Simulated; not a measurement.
# CHBClI: results and run times by method

CHBClI has 5 atoms, and is taken here as neutral and with spin multiplicity 1. A run at the CCSD(T)/def2-TZVPP level (168 basis functions) took 1.9 min, on 2 threads of an Arm Neoverse V1. Every run below took under five minutes.

Neighbour distances: I–Cl 2.47 Å, B–I 2.00 Å, B–C 1.33 Å, C–H 1.07 Å. Single points, computed with an electronic-structure code. Settings: def2-TZVPP (168 functions); core potential. Each run used 2 threads of an Arm Neoverse V1.
- PBE-D4: 3.3 s; energy −821.08077 hartree
- r²SCAN-D4: 6.0 s; energy −821.40186 hartree
- B3LYP-D4: 2.5 s; energy −821.47669 hartree
- PBE0-D4: 3.0 s; energy −821.12956 hartree, HOMO–LUMO gap 2.22 eV
- ωB97M-V: 9.5 s; energy −821.26909 hartree
- CCSD(T) (11 frozen orbitals): 1.9 min; energy −820.13420 hartree, correlation energy −1.00071 hartree

With matching settings and hardware, r²SCAN-D4 took about 1.8 times as long as PBE-D4, ωB97M-V about 2.9 times and CCSD(T) about 35 times.

The CCSD(T) run was launched with `dft run in.yaml --threads 2 --pin off --events-out ev --progress --plain --max-ram 4352MiB`.

Times are wall-clock times, each measured once on a host shared with other jobs, which makes it rough. The program was a development build of December 2026, and later builds may differ in speed. Unless noted, its times include a search for a lower state from other starts. The results hold for the settings shown, and need not be converged.
